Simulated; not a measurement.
Timings for LaSi2: LDA, r²SCAN and more

The system is a crystal of composition LaSi2. A run at the r²SCAN level (3 atoms, 12×12×12 k mesh) needed 19 s, on 2 threads of an Arm Neoverse V1.

Cell: 3 atoms, space group I4/mmm, edges of 5.857 Å, angles of 145.8°, 145.8° and 49.2°, 21.10 Å³ per atom. Single points with forces, stress and populations, run with an electronic-structure code. Settings: a 12×12×12 k mesh; no spin polarisation. Each run used 2 threads of an Arm Neoverse V1.

Method  Basis        Gap (eV)  Pressure (GPa)  Largest force (eV/Å)  Wall time  Notes
LDA     PAW, 420 eV  none      −4.3            0.019                 5.5 s
PBEsol  PAW, 420 eV  none      −2.8            0.013                 5.4 s
r²SCAN  PAW, 500 eV  none      0.1             0.175                 19 s       also fields on a grid

No ratio to LDA is drawn for r²SCAN, since the runs differ in settings.

The r²SCAN run was launched with:
    dft run input.yaml --threads 2 --pin off --max-ram 2662MiB --backend cpu --events-out ev --progress --plain --runs-dir out

Each time is the wall time of a single run on a shared host, where other jobs can slow it. The program was a development build of December 2026, and later builds may differ in speed. Results belong to these settings; their convergence is not shown here.
